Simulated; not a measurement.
# CH6BGeNSi: results and run times by method

CH6BGeNSi (SMILES [BH2][GeH]([SiH3])[C]#N) has 11 atoms, and is taken here as neutral and with spin multiplicity 1. A run at the CCSD(T)/def2-SVP level (122 basis functions) took 23 s, on 2 threads of an AMD EPYC 7R43 (Zen 3). Every run below took under a minute.

Neighbour distances include: Ge–Si 2.42 Å, Ge–C 1.95 Å, B–Ge 2.06 Å, C–N 1.16 Å. Single points, computed with an electronic-structure code. Hardware for each run: 2 threads of an AMD EPYC 7R43 (Zen 3).

| Method | Basis | Energy (hartree) | Correlation energy (hartree) | Wall time | Notes |
| --- | --- | --- | --- | --- | --- |
| MP2 | def2-TZVPP (267 functions) | −2485.63375 | −0.81518 | 14 s | 17 frozen orbitals |
| CCSD(T) | def2-SVP (122 functions) | −2485.07159 | −0.75936 | 23 s | 17 frozen orbitals |

No cost ratio is given, since the runs differ in settings.

Another geometry was used too. Neighbour distances include: Ge–Si 2.36 Å, Ge–C 1.92 Å, B–Ge 2.02 Å, C–N 1.15 Å. Single point, run with an electronic-structure code. Settings: def2-SVP (122 functions); no search from other starts. r²SCAN-D4 took 3.3 s on 2 threads of an AMD EPYC 7R43 (Zen 3). Result: energy −2487.19782 hartree, HOMO–LUMO gap 3.99 eV.

The CCSD(T)/def2-SVP run was launched with `dft run input.yaml --threads 2 --pin off --max-ram 5220MiB --events-out events.jsonl --progress --plain --runs-dir runs`.

Times are wall-clock times, each measured once on a shared host, where other jobs can slow it. The program was a development build of December 2026, and later builds may differ in speed. Unless noted, its times include a search for a lower state from other starts. The results hold for the settings shown, and need not be converged.
